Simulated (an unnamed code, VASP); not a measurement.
# SrPdTe2: PBEsol and r²SCAN

The system is a crystal of composition SrPdTe2. A relaxation of cell and atoms at the r²SCAN+rVV10 level (8 atoms, 6×6×2 k mesh) took 57 min in VASP, with 1 MPI rank on an AMD EPYC (Zen 5).

Starting cell: 8 atoms, space group P4/nmm, edges of 4.571, 4.571 and 10.034 Å, angles of 90°, 26.21 Å³ per atom. Relaxation of cell and atoms, computed with VASP 6.6.1. Settings: plane waves to 550 eV with PAW (Pd, Sr_sv, Te); a 6×6×2 k mesh; no spin polarisation. r²SCAN+rVV10 took 57 min with 1 MPI rank on an AMD EPYC (Zen 5). Result: relaxed volume 27.13 Å³/atom, no gap.

The time of r²SCAN+rVV10 includes a first relaxation with PBE, which took 15 min.

Starting cell: 8 atoms, space group P1, edges of 4.569, 4.517 and 10.052 Å, angles of 92.1°, 89° and 90°, 25.91 Å³ per atom. Relaxation of cell and atoms, computed with the unnamed code. Settings: plane waves to 420 eV with PAW; a 4×4×2 k mesh; no spin polarisation; PBEsol. Result: relaxed volume 26.42 Å³/atom, no gap.

Each step of the r²SCAN+rVV10 run was launched with `mpirun -np 1 vasp_std > vasp.out`.

Each time is the wall time of a single run on a shared host, where other jobs can slow it. Results belong to these settings; their convergence is not shown here.
